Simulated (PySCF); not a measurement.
# The cost of calculations on C5H4F4O2

C5H4F4O2 (SMILES FC1C=C(OC(F)(F)F)CO1) has 15 atoms, and is taken here as neutral and with spin multiplicity 1. An NMR calculation at the PBE0/pcSseg-1 level (207 basis functions) needed 36 s in PySCF, on 1 thread of an Arm Neoverse V1. Every run below took under five minutes.

Neighbour distances: C–F 1.31 to 1.38 Å, C–O 1.36 to 1.40 Å, C–C 1.33 to 1.50 Å, C–H 1.09 to 1.11 Å. NMR calculations, computed with PySCF 2.14.0 (with in-house routines). Settings: density fitting. Each run used 1 thread of an Arm Neoverse V1.

| Method | Basis | Mean C shielding (ppm) | Mean H shielding (ppm) | HOMO–LUMO gap (eV) | Wall time | Notes |
| --- | --- | --- | --- | --- | --- | --- |
| PBE0 | pcSseg-1 (207 functions) | 67.6 | 25.98 | 7.61 | 36 s | also field gradients |
| ωB97X-D | pcSseg-2 (452 functions) | 63.4 | 26.18 | 11.20 | 3.2 min |  |

No ratio is drawn from the two times, since the runs differ in settings.

Times are wall-clock times, each measured once on a shared host, where other jobs can slow it. Results belong to these settings; their convergence is not shown here.
